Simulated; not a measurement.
# AsHO at 10 levels of theory: results, times and hardware

AsHO has 3 atoms, and is taken here as neutral and with spin multiplicity 3, which need not be its ground state. A run at the CCSD(T)/def2-QZVPP level (176 basis functions) took 2.3 min, on 1 thread of an Arm Neoverse V1.

Neighbour distances: As–O 1.62 Å, As–H 1.57 Å. Single points, run with an electronic-structure code. Settings: def2-QZVPP (176 functions). Each one ran with 1 thread of an Arm Neoverse V1.

| Method | Energy (hartree) | Correlation energy (hartree) | Wall time | Notes |
| --- | --- | --- | --- | --- |
| BLYP | −2311.74207 | – | 4.0 s | unrestricted |
| PBE | −2311.28322 | – | 4.1 s | unrestricted |
| B97M-V | −2311.25000 | – | 19 s | unrestricted |
| r²SCAN | −2311.64672 | – | 9.0 s | unrestricted |
| HF | −2309.65653 | – | 20 s | unrestricted |
| B3LYP | −2311.73335 | – | 7.0 s | unrestricted |
| PBE0 | −2311.33484 | – | 8.0 s | unrestricted |
| ωB97M-V | −2311.53435 | – | 22 s | unrestricted |
| B2PLYP | −2311.23052 | – | 24 s | 15 frozen orbitals; unrestricted |
| CCSD(T) | −2310.04043 | −0.39633 | 2.3 min | 15 frozen orbitals; restricted open-shell |

No ratio to PBE is drawn for the higher levels, because of different settings or searches for a lower state. The T1 diagnostic reaches 0.079, so coupled cluster is less dependable here than usual.

The CCSD(T) run was launched with `dft run in.yaml --threads 1 --pin off --events-out ev --progress --plain --max-ram 2393MiB`.

Each time is the wall time of a single run on a shared host, where other jobs can slow it. The times of the program are those of a development build of December 2026. Unless noted, its times include a search for a lower state from other starts. The results hold for the settings shown, and need not be converged.
